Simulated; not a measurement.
# How long does PBE0 take for MoO3?

MoO3 has 4 atoms, and is taken here with a charge of −1 and with spin multiplicity 2. A run at the PBE0-D4/def2-TZVPD level (160 basis functions) took 4.8 s, on 4 threads of an Intel Xeon Platinum 8375C (Ice Lake), building on an earlier run.

Neighbour distances: Mo–O 1.67 to 1.91 Å, O–O 1.44 Å. Single points, computed with an electronic-structure code. Settings: def2-TZVPD (160 functions); unrestricted; no search from other starts; core potential; started from an earlier run. Each run used 4 threads of an Intel Xeon Platinum 8375C (Ice Lake).

| Method | Energy (hartree) | Wall time |
| --- | --- | --- |
| PBE-D4 | −293.80805 | 3.3 s |
| r²SCAN-D4 | −293.92229 | 7.0 s |
| PBE0-D4 | −293.72661 | 4.8 s |

No ratio to PBE-D4 is drawn for r²SCAN-D4 or PBE0-D4, because of a start from an earlier run. The highest filled level lies above zero in at least one run, where the extra charge is then held only by the finite basis. ⟨S²⟩ of the unrestricted determinant reaches 1.64, against 0.75 for a pure spin state.

The PBE0-D4 run was launched with `dft run in.yaml --threads 4 --pin off --events-out ev --progress --plain --max-ram 3916MiB`.

Times are wall-clock times, each measured once on a host shared with other jobs, which makes it rough. The times of the program are those of a development build of December 2026. The results hold for the settings shown, and need not be converged.
